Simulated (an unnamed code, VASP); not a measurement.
# ZrGeSe: results and run times by method

The system is a crystal of composition ZrGeSe. A run at the HSE06 level (6 atoms, 4×4×2 k mesh) finished in 91 s in the unnamed code, on 4 threads of an Intel Xeon Platinum 8259CL (Cascade Lake).

Cell: 6 atoms, space group P4/nmm, edges of 3.729, 3.729 and 8.325 Å, angles of 90°, 19.29 Å³ per atom. Single points with forces and stress, run with the unnamed code. Settings: no spin polarisation. Each one ran with 4 threads of an Intel Xeon Platinum 8259CL (Cascade Lake).

| Method | Basis | k mesh | Gap (eV) | Pressure (GPa) | Largest force (eV/Å) | Wall time | Notes |
| --- | --- | --- | --- | --- | --- | --- | --- |
| PBE | PAW, 420 eV | 8×8×4 | none | 1.0 | 0.100 | 9.2 s | also bands on a path and fields on a grid |
| r²SCAN | PAW, 500 eV | 8×8×4 | none | 0.0 | 0.026 | 15 s | also bands on a path and fields on a grid |
| HSE06 | PAW, 420 eV | 4×4×2 | none | −1.6 | 0.148 | 91 s | also bands on a path |
| PBE0 | PAW, 420 eV | 4×4×2 | 1.11 | −1.7 | 0.174 | 40 s | also fields on a grid |

No ratio to PBE is drawn for r²SCAN, HSE06 or PBE0, since the runs differ in settings.

Starting cell: 6 atoms, space group P4/nmm, edges of 3.690, 3.690 and 8.240 Å, angles of 90°, 18.70 Å³ per atom. Relaxations of cell and atoms, run with VASP 6.6.1. Settings: no spin polarisation.

| Method | Basis | k mesh | Relaxed volume (Å³/atom) | Gap (eV) | Notes |
| --- | --- | --- | --- | --- | --- |
| PBEsol | PAW (Ge_d, Se, Zr_sv), 500 eV | 10×10×6 | 18.69 | none |  |
| r²SCAN+U | PAW (Ge_d, Se, Zr_sv), 550 eV | 7×7×4 | 19.62 | none | U = 2 eV on Zr |

The HSE06 run was launched with `dft run input.yaml --threads 4 --pin off --max-ram 9216MiB --backend cpu --events-out ev --progress --plain --runs-dir out`.

Each time is the wall time of a single run on a host shared with other jobs, which makes it rough. The times of the unnamed code are those of a development build of December 2026. Gaps are read on the k mesh, which can miss the band edges. The results hold for the settings shown, and need not be converged.
